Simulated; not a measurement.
# Timings for C5H8AlNO: r²SCAN, CCSD(T) and more

C5H8AlNO (SMILES C#[C][Al]([NH]C)[O]C=C) has 16 atoms, and is taken here as neutral and with spin multiplicity 1. A run at the CCSD(T)/def2-SVP level (156 basis functions) took 45 s, on 4 threads of an Arm Neoverse V1. Every run below took under a minute.

Neighbour distances include: Al–O 1.71 Å, Al–N 1.77 Å, Al–C 1.90 Å, C–O 1.34 Å. Single points, run with an electronic-structure code. Hardware for each run: 4 threads of an Arm Neoverse V1.

| Method | Basis | Energy (hartree) | Correlation energy (hartree) | Wall time | Notes |
| --- | --- | --- | --- | --- | --- |
| MP2 | def2-TZVPP (371 functions) | −566.69171 | −1.30889 | 13 s | 12 frozen orbitals |
| CCSD(T) | def2-SVP (156 functions) | −566.08344 | −1.16085 | 45 s | 12 frozen orbitals |

No ratio is drawn from the two times, since the runs differ in settings.

Another geometry was used too. Neighbour distances include: Al–O 1.66 Å, Al–N 1.79 Å, Al–C 1.94 Å, C–O 1.34 Å. Single point, computed with an electronic-structure code. Settings: def2-SVP (156 functions); no search from other starts. r²SCAN-D4 took 2.3 s on 4 threads of an Arm Neoverse V1. Result: energy −567.21360 hartree.

The CCSD(T)/def2-SVP run was launched with `dft run input.yaml --threads 4 --pin off --max-ram 7830MiB --events-out events.jsonl --progress --plain --runs-dir runs`.

Each time is the wall time of a single run on a host shared with other jobs, which makes it rough. The program was a development build of December 2026, and later builds may differ in speed. Unless noted, its times include a search for a lower state from other starts. Results belong to these settings; their convergence is not shown here.
